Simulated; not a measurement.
# What PBE and CCSD(T) cost for C3H4Si

C3H4Si (SMILES CC1=C[Si]1) has 8 atoms, and is taken here as neutral and with spin multiplicity 1. A run at the CCSD(T)/def2-QZVPP level (353 basis functions) took 38 min, on 4 threads of an Arm Neoverse V1.

Neighbour distances: Si–C 1.81 to 1.83 Å, C–C 1.34 to 1.48 Å, C–H 1.08 to 1.09 Å. Single points, computed with an electronic-structure code. Each run used 4 threads of an Arm Neoverse V1.

| Method | Basis | Energy (hartree) | Correlation energy (hartree) | Wall time | Notes |
| --- | --- | --- | --- | --- | --- |
| LDA | def2-TZVPP | −403.93809 | – | 0.75 s |  |
| PBE-D4 | def2-TZVPP | −405.88888 | – | 1.2 s |  |
| r²SCAN-D4 | def2-TZVPP | −406.08777 | – | 2.8 s |  |
| B3LYP-D4 | def2-TZVPP | −406.22266 | – | 1.5 s |  |
| PBE0-D4 | def2-SVP (80 functions) | −405.70114 | – | 0.62 s |  |
| ωB97M-V | def2-TZVPP | −406.11920 | – | 4.9 s |  |
| B2PLYP | def2-TZVPP | −405.96094 | – | 3.0 s | 8 frozen orbitals |
| CCSD(T) | def2-TZVPP | −405.47826 | −0.63885 | 26 s | 8 frozen orbitals |
| CCSD(T) | def2-QZVPP (353 functions) | −405.52437 | −0.67147 | 38 min | 8 frozen orbitals |

On like hardware and at like settings, ωB97M-V/def2-TZVPP took about 4.2 times as long as PBE-D4/def2-TZVPP, B2PLYP/def2-TZVPP about 2.6 times and CCSD(T)/def2-TZVPP about 22 times. No ratio to PBE-D4/def2-TZVPP is drawn for PBE0-D4/def2-SVP or CCSD(T)/def2-QZVPP, since the runs differ in settings.

The CCSD(T)/def2-QZVPP run was launched with `dft run input.yaml --threads 4 --pin off --max-ram 10240MiB --backend cpu --events-out ev --progress --plain --runs-dir out`.

Each time is the wall time of a single run on a shared host, where other jobs can slow it. The times of the program are those of a development build of December 2026. Unless noted, its times include a search for a lower state from other starts. The results hold for the settings shown, and need not be converged.
